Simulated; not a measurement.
# How long does CCSD(T) take for C2H11AlGe2?

C2H11AlGe2 (SMILES [GeH3][CH2][AlH][CH2][GeH3]) has 16 atoms, and is taken here as neutral and with spin multiplicity 1. A run at the CCSD(T)/def2-SVP level (165 basis functions) finished in 2.3 min, on 2 threads of an Intel Xeon at 2.5 GHz (Skylake/Cascade Lake). Every run below took under five minutes.

Neighbour distances include: Ge–C 1.96 Å, Al–C 1.95 Å, Ge–H 1.54 to 1.55 Å, Al–H 1.59 Å. Single points, run with an electronic-structure code. Each one ran with 2 threads of an Intel Xeon at 2.5 GHz (Skylake/Cascade Lake).
- MP2 (def2-TZVPP, 354 functions; 25 frozen orbitals): 59 s; energy −4475.78994 hartree, correlation energy −0.96824 hartree
- CCSD(T) (def2-SVP, 165 functions; 25 frozen orbitals): 2.3 min; energy −4475.03457 hartree, correlation energy −0.91272 hartree

No ratio is drawn from the two times, since the runs differ in settings.

Another geometry was used too. Neighbour distances include: Ge–C 1.97 Å, Al–C 1.98 to 1.99 Å, Ge–H 1.50 to 1.51 Å, Al–H 1.55 Å. Single point, run with an electronic-structure code. Settings: def2-SVP (165 functions); no search from other starts. r²SCAN-D4 took 6.6 s on 2 threads of an Intel Xeon at 2.5 GHz (Skylake/Cascade Lake). Result: energy −4478.50113 hartree, HOMO–LUMO gap 5.09 eV.

The CCSD(T)/def2-SVP run was launched with `dft run input.yaml --threads 2 --pin off --max-ram 5220MiB --events-out events.jsonl --progress --plain --runs-dir runs`.

Each time is the wall time of a single run on a host shared with other jobs, which makes it rough. The times of the program are those of a development build of December 2026. Unless noted, its times include a search for a lower state from other starts. Results belong to these settings; their convergence is not shown here.
